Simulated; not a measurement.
# C2H3F2I at 4 levels of theory: results, times and hardware

C2H3F2I (SMILES CC(F)(F)I) has 8 atoms, and is taken here as neutral and with spin multiplicity 1. A run at the CCSD(T)/def2-SVP level (97 basis functions) took 38 s, on 1 thread of an Intel Xeon at 2.5 GHz (Skylake/Cascade Lake). Every run below took under a minute.

Neighbour distances: C–I 2.20 Å, C–F 1.34 Å, C–C 1.50 Å, C–H 1.10 Å. Single points, run with an electronic-structure code. Settings: core potential. Each run used 1 thread of an Intel Xeon at 2.5 GHz (Skylake/Cascade Lake).

| Method | Basis | Energy (hartree) | Correlation energy (hartree) | HOMO–LUMO gap (eV) | Dipole (D) | Wall time | Notes |
| --- | --- | --- | --- | --- | --- | --- | --- |
| PBE0 | def2-TZVPD (240 functions) | −575.26450 | – | 6.21 | 2.08 | 32 s | also forces |
| MP2 | def2-TZVPP (216 functions) | −574.46795 | −1.33438 | – | – | 23 s | 8 frozen orbitals |
| CCSD(T) | def2-SVP (97 functions) | −573.59998 | −0.81770 | – | – | 38 s | 8 frozen orbitals |

No ratio to PBE0/def2-TZVPD is drawn for MP2/def2-TZVPP or CCSD(T)/def2-SVP, since the runs differ in settings.

Another geometry was used too. Neighbour distances: C–I 2.19 Å, C–F 1.34 Å, C–C 1.51 Å, C–H 1.09 Å. Single point, run with an electronic-structure code. Settings: def2-SVP (97 functions); no search from other starts; core potential. r²SCAN-D4 took 4.5 s on 1 thread of an Intel Xeon at 2.5 GHz (Skylake/Cascade Lake). Result: energy −575.17613 hartree.

The CCSD(T)/def2-SVP run was launched with `dft run input.yaml --threads 1 --pin off --max-ram 2610MiB --events-out events.jsonl --progress --plain --runs-dir runs`.

Times are wall-clock times, each measured once on a host shared with other jobs, which makes it rough. The times of the program are those of a development build of December 2026. Unless noted, its times include a search for a lower state from other starts. The results hold for the settings shown, and need not be converged.
